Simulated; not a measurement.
# C6H18Cl3CrN2 at 3 levels of theory: results, times and hardware

C6H18Cl3CrN2 has 30 atoms, and is taken here with a charge of +1 and with spin multiplicity 5, which need not be its ground state. A run at the PBE0-D4/def2-TZVP level (512 basis functions) took 8.5 s, on one NVIDIA H100 GPU and 2 threads of an AMD EPYC 7R13 (Zen 3).

Neighbour distances: Cr–Cl 2.25 to 2.29 Å, Cr–N 2.18 Å, C–N 1.48 Å, C–H 1.10 to 1.11 Å. Single points, computed with an electronic-structure code. Settings: def2-TZVP (512 functions); unrestricted; no search from other starts; density fitting. Each run used one NVIDIA H100 GPU and 2 threads of an AMD EPYC 7R13 (Zen 3).
- PBE-D4 (started from an earlier run): 4.7 s; energy −2772.86529 hartree
- r²SCAN-D4 (started from an earlier run): 8.0 s; energy −2773.79029 hartree
- PBE0-D4: 8.5 s; energy −2773.00849 hartree

No ratio to PBE-D4 is drawn for r²SCAN-D4 or PBE0-D4, because of different settings or a start from an earlier run.

The PBE0-D4 run was launched with `dft run in.yaml --threads 2 --pin off --events-out ev --progress --plain --max-ram 20480MiB --backend cuda --devices 0, --max-vram 18GiB`.

Times are wall-clock times, each measured once on a shared host, where other jobs can slow it. Other jobs may have used the GPU too. The program was a development build of December 2026, and later builds may differ in speed. The results hold for the settings shown, and need not be converged.
